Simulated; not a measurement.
# The cost of calculations on C3H5O

C3H5O has 9 atoms, and is taken here with a charge of +1 and with spin multiplicity 1. A run at the CCSD(T)/def2-TZVPP level (194 basis functions) finished in 54 s, on 2 threads of an Arm Neoverse V1. Every run below took under a minute.

Neighbour distances: C–O 1.40 to 1.52 Å, C–C 1.50 to 1.52 Å, O–H 0.98 Å, C–H 1.09 to 1.10 Å. Single points, run with an electronic-structure code. Settings: def2-TZVPP (194 functions). Each one ran with 2 threads of an Arm Neoverse V1.

| Method | Energy (hartree) | Correlation energy (hartree) | HOMO–LUMO gap (eV) | Wall time | Notes |
| --- | --- | --- | --- | --- | --- |
| PBE-D4 | −191.93203 | – | – | 1.9 s |  |
| r²SCAN-D4 | −192.05340 | – | – | 3.4 s |  |
| B3LYP-D4 | −192.17532 | – | – | 2.4 s |  |
| PBE0-D4 | −191.94442 | – | 5.18 | 2.4 s |  |
| ωB97M-V | −192.09169 | – | – | 7.5 s |  |
| CCSD(T) | −191.77964 | −0.74785 | – | 54 s | 4 frozen orbitals |

On like hardware and at like settings, r²SCAN-D4 took about 1.8 times as long as PBE-D4, ωB97M-V about 4.1 times and CCSD(T) about 29 times.

The CCSD(T) run was launched with `dft run in.yaml --threads 2 --pin off --events-out ev --progress --plain --max-ram 4352MiB`.

Times are wall-clock times, each measured once on a host shared with other jobs, which makes it rough. The times of the program are those of a development build of December 2026. Unless noted, its times include a search for a lower state from other starts. The results hold for the settings shown, and need not be converged.
